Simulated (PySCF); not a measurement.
# BPH4Cl: results and run times by method

BPH4Cl (SMILES PB[ClH+]) has 7 atoms, and is taken here with a charge of +1 and with spin multiplicity 1. A run at the B3LYP-D3(BJ)/def2-TZVP level (129 basis functions) finished in 5.9 s in PySCF, on 1 thread of an Intel Xeon at 2.5 GHz. Every run below took under ten seconds.

Neighbour distances include: B–Cl 1.81 Å, B–P 1.77 Å, Cl–H 1.28 Å, P–H 1.37 Å. NMR calculation, computed with PySCF 2.14.0 (with in-house routines). Settings: pcSseg-1 (85 functions); density fitting. PBE0 took 7.5 s on 1 thread of an Intel Xeon at 2.5 GHz. Result: mean H shielding 25.63 ppm, HOMO–LUMO gap 5.64 eV.

The geometry is the same as above. Single point, run with PySCF 2.14.0 (with in-house routines). Settings: def2-TZVP (129 functions); density fitting; continuum solvent, cyclohexane. B3LYP-D3(BJ) took 5.9 s on 1 thread of an Intel Xeon at 2.5 GHz. Result: energy −828.60863 hartree, HOMO–LUMO gap 5.18 eV.

Times are wall-clock times, each measured once on a host shared with other jobs, which makes it rough. The results hold for the settings shown, and need not be converged.
